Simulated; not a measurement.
# How long does CCSD take for BGeH4F?

BGeH4F has 7 atoms, and is taken here with a charge of −1 and with spin multiplicity 2. A run at the CCSD/aug-cc-pVDZ level (118 basis functions) needed 5.9 min, on 1 thread of an Arm Neoverse V2.

Neighbour distances: B–Ge 2.08 Å, B–F 1.32 Å, Ge–H 1.54 Å, B–H 1.20 Å. Single points, computed with an electronic-structure code. Settings: unrestricted. Each run used 1 thread of an Arm Neoverse V2.

| Method | Basis | Energy (hartree) | Correlation energy (hartree) | Wall time | Notes |
| --- | --- | --- | --- | --- | --- |
| PBE | aug-cc-pVDZ (118 functions) | −2203.63872 | – | 35 s |  |
| revPBE | aug-cc-pVDZ (118 functions) | −2203.89744 | – | 36 s |  |
| r²SCAN | aug-cc-pVDZ (118 functions) | −2204.02868 | – | 77 s |  |
| HF | aug-cc-pVDZ (118 functions) | −2201.79371 | – | 52 s |  |
| B3LYP | 6-31G* (73 functions) | −2203.86104 | – | 11 s |  |
| MP2 | aug-cc-pVDZ (118 functions) | −2202.22964 | −0.43594 | 92 s | 11 frozen orbitals |
| CCSD | aug-cc-pVDZ (118 functions) | −2202.26723 | −0.47352 | 5.9 min | 11 frozen orbitals |

No ratio to PBE/aug-cc-pVDZ is drawn for the higher levels, because of different settings or searches for a lower state. The highest filled level lies above zero in at least one run, where the extra charge is then held only by the finite basis. MP2/aug-cc-pVDZ gives 92 % of the correlation energy of CCSD/aug-cc-pVDZ.

The CCSD/aug-cc-pVDZ run was launched with `dft run job.yaml --threads 1 --pin off --max-ram 2610MiB --events-out events.jsonl --progress --plain --runs-dir runs`.

Times are wall-clock times, each measured once on a host shared with other jobs, which makes it rough. The program was a development build of December 2026, and later builds may differ in speed. Unless noted, its times include a search for a lower state from other starts. Results belong to these settings; their convergence is not shown here.
